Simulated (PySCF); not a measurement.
# Timings for C4H11P: PBE, CCSD(T) and more

C4H11P has 16 atoms, and is taken here as neutral and with spin multiplicity 1. A run at the CCSD(T)/def2-TZVP level (227 basis functions) finished in 10 min in PySCF, on 2 threads of an AMD EPYC 9R45 (Zen 5).

Neighbour distances: C–C 1.41 to 1.49 Å, P–H 1.42 to 1.45 Å, C–H 1.09 to 1.29 Å. No bond of normal length joins PH2 and C4H9, which come within 1.77 Å. The geometry comes from a search for a transition state. Single points, run with PySCF 2.14.0. Settings: density fitting. Each run used 2 threads of an AMD EPYC 9R45 (Zen 5).

| Method | Basis | Energy (hartree) | Correlation energy (hartree) | HOMO–LUMO gap (eV) | Dipole (D) | Wall time | Notes |
| --- | --- | --- | --- | --- | --- | --- | --- |
| PBE-D4 | def2-TZVPP (320 functions) | −499.99199 | – | 2.31 | 2.57 | 19 s |  |
| SVWN5 | def2-TZVPP (320 functions) | −497.59465 | – | 2.30 | 2.56 | 15 s |  |
| r²SCAN-D4 | def2-TZVPP (320 functions) | −500.23976 | – | 2.53 | 2.76 | 35 s |  |
| B3LYP-D4 | def2-TZVPP (320 functions) | −500.41399 | – | 3.52 | 2.68 | 14 s |  |
| PBE0-D4 | def2-TZVPP (320 functions) | −500.04019 | – | 3.86 | 2.75 | 13 s |  |
| ωB97M-V | def2-TZVPP (320 functions) | −500.22427 | – | 7.55 | 2.86 | 1.7 min |  |
| B2PLYP | def2-TZVPP (320 functions) | −500.07454 | – | – | – | 14 s | 9 frozen orbitals |
| MP2 | def2-TZVPP (320 functions) | −499.43799 | −0.90132 | – | – | 3.6 s | 9 frozen orbitals |
| CCSD(T) | def2-TZVP (227 functions) | −499.51063 | −0.97758 | – | – | 10 min | 9 frozen orbitals |

At the same numerical settings on the same kind of machine, ωB97M-V/def2-TZVPP took about 5.3 times as long as PBE-D4/def2-TZVPP, B2PLYP/def2-TZVPP about 0.75 times and MP2/def2-TZVPP about 0.19 times. A ratio under one can come from fewer iterations or a quieter host. No ratio to PBE-D4/def2-TZVPP is drawn for CCSD(T)/def2-TZVP, since the runs differ in settings.

The CCSD(T)/def2-TZVP run was launched with `python input.py`.

Each time is the wall time of a single run on a shared host, where other jobs can slow it. The results hold for the settings shown, and need not be converged.
